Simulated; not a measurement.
# CH9GeN at 2 levels of theory: results, times and hardware

CH9GeN has 12 atoms, and is taken here as neutral and with spin multiplicity 1. A geometry optimisation at the B3LYP-D4/def2-SVP level (105 basis functions) needed 30 s, on 2 threads of an Arm Neoverse V2. Every run below took under a minute.

Neighbour distances at the start: Ge–N 1.89 Å, Ge–H 1.53 to 1.54 Å, N–H 1.02 Å, C–H 1.10 to 1.11 Å. No bond of normal length joins GeNH5 and CH4, which come within 2.09 Å. Geometry optimisation, computed with an electronic-structure code. Settings: def2-SVP (105 functions). B3LYP-D4 took 30 s on 2 threads of an Arm Neoverse V2. Result: energy −2174.99769 hartree, dipole 0.96 D.

Neighbour distances at the start: Ge–N 1.88 Å, Ge–H 1.53 to 1.54 Å, N–H 1.00 Å, C–H 1.08 to 1.09 Å. No bond of normal length joins GeNH5 and CH4, which come within 2.11 Å. Geometry optimisation, computed with an electronic-structure code. Settings: def2-SVP (105 functions); unrestricted. HF took 43 s on 2 threads of an Intel Xeon at 2.8 GHz (Skylake/Cascade Lake). Result: energy −2172.58789 hartree, dipole 1.00 D.

The B3LYP-D4 run was launched with `dft run input.yaml --threads 2 --pin off --max-ram 3072MiB --backend cpu --events-out ev --progress --plain --runs-dir out`.

Times are wall-clock times, each measured once on a shared host, where other jobs can slow it. The times of the program are those of a development build of December 2026. Unless noted, its times include a search for a lower state from other starts. Results belong to these settings; their convergence is not shown here.
